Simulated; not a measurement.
LiS: results and run times by method

The system is a crystal of composition LiS. A relaxation of cell and atoms at the r²SCAN level (2 atoms, 18×18×18 k mesh) took 81 s, on 2 threads of an Arm Neoverse V1.

Starting cell: 2 atoms, space group I-4m2, edges of 4.299 Å, angles of 139.3°, 139.3° and 59°, 16.75 Å³ per atom. Relaxations of cell and atoms, run with an electronic-structure code. Settings: no spin polarisation.

Method  Basis        k mesh    Relaxed volume (Å³/atom)  Gap (eV)  Wall time  Hardware                                               Notes
PBE     PAW, 420 eV  19×19×19  16.65                     none      50 s       1 thread, Arm Neoverse V1
PBEsol  PAW, 420 eV  20×20×20  15.87                     none      97 s       1 thread, Intel Xeon Platinum 8488C (Sapphire Rapids)  also fields on a grid
r²SCAN  PAW, 500 eV  18×18×18  16.51                     none      81 s       2 threads, Arm Neoverse V1                             also fields on a grid

No ratio to PBE is drawn for r²SCAN, since the runs differ in hardware and settings.

The r²SCAN run was launched with:
    dft run input.yaml --threads 2 --pin off --max-ram 5120MiB --backend cpu --events-out ev --progress --plain --runs-dir out

Times are wall-clock times, each measured once on a host shared with other jobs, which makes it rough. The times of the program are those of a development build of December 2026. The results hold for the settings shown, and need not be converged.
